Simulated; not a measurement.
# Si2N2O at 6 levels of theory: results, times and hardware

Si2N2O has 5 atoms, and is taken here as neutral and with spin multiplicity 1. A run at the CCSD(T)/def2-TZVPP level (177 basis functions) needed 25 s, on 4 threads of an Arm Neoverse V2, building on an earlier run.

Neighbour distances: Si–O 1.52 Å, Si–N 1.57 to 1.67 Å. Single points, computed with an electronic-structure code. Settings: no search from other starts; started from an earlier run. Each run used 4 threads of an Arm Neoverse V2.
- BLYP-D4 (def2-TZVP, 167 functions): 1.0 s; energy −763.72366 hartree, HOMO–LUMO gap 1.02 eV
- PBE-D4 (def2-TZVP, 167 functions; also forces): 1.2 s; energy −763.23686 hartree, HOMO–LUMO gap 1.10 eV, dipole 4.15 D
- r²SCAN-D4 (def2-TZVP, 167 functions): 2.1 s; energy −763.56606 hartree, HOMO–LUMO gap 1.42 eV
- PBE0-D4 (def2-TZVP, 167 functions): 1.9 s; energy −763.25174 hartree, HOMO–LUMO gap 2.94 eV
- ωB97M-V (def2-TZVP, 167 functions): 4.4 s; energy −763.62435 hartree, HOMO–LUMO gap 6.98 eV
- CCSD(T) (def2-TZVPP, 177 functions; 13 frozen orbitals): 25 s; energy −762.48724 hartree, correlation energy −0.91012 hartree

No ratio to PBE-D4/def2-TZVP is drawn for the higher levels, since the runs differ in settings.

The CCSD(T)/def2-TZVPP run was launched with `dft run in.yaml --threads 4 --pin off --events-out ev --progress --plain --max-ram 4787MiB`.

Each time is the wall time of a single run on a host shared with other jobs, which makes it rough. The times of the program are those of a development build of December 2026. Results belong to these settings; their convergence is not shown here.
